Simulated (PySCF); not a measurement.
# EuN4H12 at 4 levels of theory: results, times and hardware

EuN4H12 has 17 atoms, and is taken here with a charge of +3 and with spin multiplicity 1. A run at the B3LYP level (149 basis functions) finished in 14 s in PySCF, on 4 threads of an Intel Xeon Platinum 8259CL (Cascade Lake), building on an earlier run.

Neighbour distances: Eu–N 2.47 to 2.48 Å, N–H 1.03 Å. Single points with forces, run with PySCF 2.14.0. Settings: Eu lcecp-1-SVP with ECP52, N def2-SVP, H def2-SVP (149 functions); density fitting; 6 f electrons in the core, outside the multiplicity; started from an earlier run. Each run used 4 threads of an Intel Xeon Platinum 8259CL (Cascade Lake).

| Method | Energy (hartree) | HOMO–LUMO gap (eV) | Wall time |
| --- | --- | --- | --- |
| BLYP | −260.34522 | 6.21 | 14 s |
| revPBE | −260.44676 | 6.36 | 14 s |
| M06-L | −260.46324 | 7.19 | 23 s |
| B3LYP | −260.49534 | 8.21 | 14 s |

No ratio to BLYP is drawn for M06-L or B3LYP, because of a start from an earlier run.

The B3LYP run was launched with `OMP_NUM_THREADS=4 python run.py`.

Times are wall-clock times, each measured once on a host shared with other jobs, which makes it rough. The results hold for the settings shown, and need not be converged.
